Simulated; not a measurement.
Timings for WO3: PBE, HSE06 and more

The system is a crystal of composition WO3. A run at the HSE06 level (16 atoms, 4×2×2 k mesh) took 84 s, on one NVIDIA H100 GPU and 2 threads of an AMD EPYC 7R13 (Zen 3). Every run below took under five minutes.

Cell: 16 atoms, space group Pbcm, edges of 3.907, 7.671 and 7.452 Å, angles of 90°, 13.96 Å³ per atom. Single points with forces, stress and bands on a path, run with an electronic-structure code. Settings: no spin polarisation. Hardware for each run: one NVIDIA H100 GPU and 2 threads of an AMD EPYC 7R13 (Zen 3).

Method  Basis        k mesh  Gap (eV)  Pressure (GPa)  Largest force (eV/Å)  Wall time  Notes
PBE     PAW, 420 eV  6×4×4   1.40      5.6             0.463                 44 s
r²SCAN  PAW, 500 eV  6×4×4   1.70      0.0             0.004                 9.8 s      also fields on a grid
HSE06   PAW, 420 eV  4×2×2   2.56      −2.5            0.461                 84 s
PBE0    PAW, 420 eV  4×2×2   3.30      −2.5            0.479                 1.7 min

No ratio to PBE is drawn for r²SCAN, HSE06 or PBE0, since the runs differ in settings.

Starting cell: 16 atoms, space group Pbcm, edges of 3.943, 7.739 and 7.514 Å, angles of 90°, 14.33 Å³ per atom. Relaxation of cell and atoms, computed with an electronic-structure code. Settings: plane waves to 500 eV with PAW; a 6×4×4 k mesh; no spin polarisation. r²SCAN took 1.7 min on one NVIDIA H100 GPU and 2 threads of an AMD EPYC 7R13 (Zen 3). Result: relaxed volume 13.96 Å³/atom, gap 1.70 eV.

Times are wall-clock times, each measured once on a shared host, where other jobs can slow it. Other jobs may have used the GPU too. The program was a development build of December 2026, and later builds may differ in speed. Gaps are read on the k mesh, which can miss the band edges. Results belong to these settings; their convergence is not shown here.
